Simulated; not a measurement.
# The cost of calculations on LiSiNH5

LiSiNH5 has 8 atoms, and is taken here with a charge of +1 and with spin multiplicity 1. A run at the CCSD(T)/def2-TZVPP level (162 basis functions) needed 16 s, on 2 threads of an Arm Neoverse V1.

Neighbour distances: Si–N 1.95 Å, Li–Si 2.54 Å, Si–H 1.50 Å, N–H 1.02 Å. Single points, computed with an electronic-structure code. Settings: def2-TZVPP (162 functions). Each one ran with 2 threads of an Arm Neoverse V1.

| Method | Energy (hartree) | Correlation energy (hartree) | HOMO–LUMO gap (eV) | Wall time | Notes |
| --- | --- | --- | --- | --- | --- |
| PBE-D4 | −354.35780 | – | – | 1.5 s |  |
| r²SCAN-D4 | −354.53845 | – | – | 3.2 s |  |
| B3LYP-D4 | −354.64362 | – | – | 2.4 s |  |
| PBE0-D4 | −354.39861 | – | 5.75 | 2.0 s |  |
| ωB97M-V | −354.54026 | – | – | 7.0 s |  |
| CCSD(T) | −354.03511 | −0.43396 | – | 16 s | 6 frozen orbitals |

At the same numerical settings on the same kind of machine, r²SCAN-D4 took about 2.1 times as long as PBE-D4, ωB97M-V about 4.7 times and CCSD(T) about 10 times.

The CCSD(T) run was launched with `dft run in.yaml --threads 2 --pin off --events-out ev --progress --plain --max-ram 4352MiB`.

Each time is the wall time of a single run on a host shared with other jobs, which makes it rough. The program was a development build of December 2026, and later builds may differ in speed. Unless noted, its times include a search for a lower state from other starts. Results belong to these settings; their convergence is not shown here.
